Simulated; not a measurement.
# CH5BMg: results and run times by method

CH5BMg has 8 atoms, and is taken here as neutral and with spin multiplicity 1. A run at the CCSD(T)/def2-TZVPP level (164 basis functions) needed 34 s, on 2 threads of an Arm Neoverse V2. Every run below took under a minute.

Neighbour distances: Mg–B 2.38 Å, C–H 1.09 Å, B–H 1.23 Å. No bond of normal length joins MgBH and CH4, which come within 2.92 Å. Single points, run with an electronic-structure code. Settings: def2-TZVPP (164 functions). Each one ran with 2 threads of an Arm Neoverse V2.
- PBE-D4: 1.8 s; energy −265.68683 hartree
- r²SCAN-D4: 3.6 s; energy −265.83333 hartree
- B3LYP-D4: 1.9 s; energy −265.95956 hartree
- PBE0-D4: 1.7 s; energy −265.71643 hartree, HOMO–LUMO gap 2.59 eV
- ωB97M-V: 6.5 s; energy −265.84874 hartree
- CCSD(T) (3 frozen orbitals): 34 s; energy −265.49903 hartree, correlation energy −0.55408 hartree

At the same numerical settings on the same kind of machine, r²SCAN-D4 took about 2.0 times as long as PBE-D4, ωB97M-V about 3.6 times and CCSD(T) about 19 times.

The CCSD(T) run was launched with `dft run in.yaml --threads 2 --pin off --events-out ev --progress --plain --max-ram 4352MiB`.

Each time is the wall time of a single run on a shared host, where other jobs can slow it. The times of the program are those of a development build of December 2026. Unless noted, its times include a search for a lower state from other starts. Results belong to these settings; their convergence is not shown here.
